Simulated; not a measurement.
What PBE and CCSD(T) cost for C2H8BFSi

C2H8BFSi (SMILES B[Si](C)(C)F) has 13 atoms, and is taken here as neutral and with spin multiplicity 1. A run at the CCSD(T)/def2-TZVPP level (278 basis functions) needed 2.7 min, on 4 threads of an Arm Neoverse V2. Every run below took under five minutes.

Neighbour distances include: Si–F 1.62 Å, Si–C 1.87 Å, B–Si 2.01 Å, C–H 1.09 Å. Single points, run with an electronic-structure code. Each one ran with 4 threads of an Arm Neoverse V2.

Method     Basis                       Energy (hartree)  Correlation energy (hartree)  HOMO–LUMO gap (eV)  Dipole (D)  Wall time  Notes
PBE-D4     def2-TZVPP (278 functions)  −494.95042        –                             3.21                1.70        2.2 s      also forces
r²SCAN-D4  def2-TZVPP (278 functions)  −495.22122        –                             3.82                1.72        3.9 s      also forces
PBE0-D4    def2-TZVPP (278 functions)  −495.00629        –                             5.49                –           2.5 s
ωB97M-V    def2-TZVPP (278 functions)  −495.24165        –                             9.61                1.69        10 s       also forces
ωB97X-V    def2-TZVPP (278 functions)  −495.25173        –                             10.07               –           7.0 s
B2PLYP     def2-TZVPP (278 functions)  −495.07701        –                             –                   –           4.8 s      9 frozen orbitals
MP2        def2-QZVPP (538 functions)  −494.51024        −0.88677                      –                   –           20 s       9 frozen orbitals
CCSD(T)    def2-TZVPP (278 functions)  −494.51289        −0.90840                      –                   –           2.7 min    9 frozen orbitals

On like hardware and at like settings, r²SCAN-D4/def2-TZVPP took about 1.7 times as long as PBE-D4/def2-TZVPP, and ωB97M-V/def2-TZVPP about 4.4 times. No ratio to PBE-D4/def2-TZVPP is drawn for the other higher levels, since the runs differ in settings.

The CCSD(T)/def2-TZVPP run was launched with:
    dft run in.yaml --threads 4 --pin off --events-out ev --progress --plain --max-ram 10444MiB

Each time is the wall time of a single run on a host shared with other jobs, which makes it rough. The times of the program are those of a development build of December 2026. Unless noted, its times include a search for a lower state from other starts. Results belong to these settings; their convergence is not shown here.
